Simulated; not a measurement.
# What HF and r²SCAN cost for C5H2ClF

C5H2ClF (SMILES C#CC1(F)C=C1Cl) has 9 atoms, and is taken here as neutral and with spin multiplicity 1. A run at the r²SCAN-D4/def2-SVP level (112 basis functions) took 3.6 s, on 2 threads of an Arm Neoverse N1. Every run below took under ten seconds.

Neighbour distances: C–Cl 1.67 Å, C–F 1.39 Å, C–C 1.20 to 1.50 Å, C–H 1.05 to 1.06 Å. Single points, run with an electronic-structure code. Each one ran with 2 threads of an Arm Neoverse N1.
- r²SCAN-D4 (def2-SVP, 112 functions; no search from other starts): 3.6 s; energy −751.05392 hartree
- HF (STO-3G, 41 functions): 0.34 s; energy −740.57794 hartree

No ratio is drawn from the two times, since the runs differ in settings.

The r²SCAN-D4/def2-SVP run was launched with `dft run input.yaml --threads 2 --pin off --max-ram 4350MiB --events-out events.jsonl --progress --plain --runs-dir runs`.

Each time is the wall time of a single run on a shared host, where other jobs can slow it. The program was a development build of December 2026, and later builds may differ in speed. Unless noted, its times include a search for a lower state from other starts. The results hold for the settings shown, and need not be converged.
